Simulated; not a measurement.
# How long does r²SCAN take for C3H8AlIn?

C3H8AlIn has 13 atoms, and is taken here as neutral and with spin multiplicity 1. A run at the r²SCAN-D4/def2-SVP level (126 basis functions) took 3.9 s, on 2 threads of an Arm Neoverse V1. Every run below took under ten seconds.

Neighbour distances include: In–C 2.55 to 2.72 Å, Al–C 2.25 Å, C–C 1.39 to 1.41 Å, Al–H 1.57 to 1.59 Å. Single points, run with an electronic-structure code. Each run used 2 threads of an Arm Neoverse V1.

| Method | Basis | Energy (hartree) | Wall time | Notes |
| --- | --- | --- | --- | --- |
| r²SCAN-D4 | def2-SVP (126 functions) | −551.45431 | 3.9 s | no search from other starts; core potential |
| HF | STO-3G (59 functions) | −6038.61877 | 0.68 s |  |

No cost ratio is given, since the runs differ in settings.

The r²SCAN-D4/def2-SVP run was launched with `dft run input.yaml --threads 2 --pin off --max-ram 4350MiB --events-out events.jsonl --progress --plain --runs-dir runs`.

Times are wall-clock times, each measured once on a host shared with other jobs, which makes it rough. The program was a development build of December 2026, and later builds may differ in speed. Unless noted, its times include a search for a lower state from other starts. Results belong to these settings; their convergence is not shown here.
